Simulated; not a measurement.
# C2H8GeO at 11 levels of theory: results, times and hardware

C2H8GeO (SMILES [CH3][GeH2][CH2]O) has 12 atoms, and is taken here as neutral and with spin multiplicity 1. A run at the CCSD(T)/def2-TZVPP level (253 basis functions) finished in 2.9 min, on 4 threads of an Arm Neoverse V2. Every run below took under five minutes.

Neighbour distances include: Ge–C 1.96 to 1.98 Å, C–O 1.42 Å, Ge–H 1.54 Å, O–H 0.96 Å. Single points, computed with an electronic-structure code. Each run used 4 threads of an Arm Neoverse V2.

| Method | Basis | Energy (hartree) | Correlation energy (hartree) | HOMO–LUMO gap (eV) | Dipole (D) | Wall time | Notes |
| --- | --- | --- | --- | --- | --- | --- | --- |
| LDA | def2-TZVPP (253 functions) | −2228.82121 | – | 5.45 | – | 1.1 s |  |
| BLYP-D4 | def2-TZVPP (253 functions) | −2233.30676 | – | 5.42 | – | 1.6 s |  |
| B97M-V | def2-TZVPP (253 functions) | −2232.89366 | – | 6.09 | – | 7.5 s |  |
| r²SCAN-D4 | def2-TZVPP (253 functions) | −2233.20684 | – | 6.39 | 1.62 | 3.9 s | also forces |
| CAM-B3LYP-D4 | def2-TZVPP (253 functions) | −2233.35828 | – | 9.98 | – | 2.8 s |  |
| HSE06-D4 | def2-TZVPP (253 functions) | −2232.85743 | – | 7.00 | – | 2.6 s |  |
| PBE0-D4 | def2-TZVPP (253 functions) | −2232.86622 | – | 7.78 | – | 2.4 s |  |
| B2PLYP | def2-TZVPP (253 functions) | −2232.80494 | – | – | – | 4.2 s | 12 frozen orbitals |
| MP2 | def2-QZVPP (500 functions) | −2231.88941 | −1.16982 | – | – | 23 s | 12 frozen orbitals |
| RPA@PBE | def2-TZVPP (253 functions) | −2232.01620 | −1.40492 | – | – | 5.5 s | 12 frozen orbitals |
| CCSD(T) | def2-TZVPP (253 functions) | −2231.60323 | −0.93300 | – | – | 2.9 min | 12 frozen orbitals |

On like hardware and at like settings, B2PLYP/def2-TZVPP took about 4.0 times as long as LDA/def2-TZVPP, RPA@PBE/def2-TZVPP about 5.2 times and CCSD(T)/def2-TZVPP about 170 times. No ratio to LDA/def2-TZVPP is drawn for r²SCAN-D4/def2-TZVPP or MP2/def2-QZVPP, since the runs differ in settings.

The CCSD(T)/def2-TZVPP run was launched with `dft run in.yaml --threads 4 --pin off --events-out ev --progress --plain --max-ram 10444MiB`.

Times are wall-clock times, each measured once on a host shared with other jobs, which makes it rough. The program was a development build of December 2026, and later builds may differ in speed. Unless noted, its times include a search for a lower state from other starts. The results hold for the settings shown, and need not be converged.
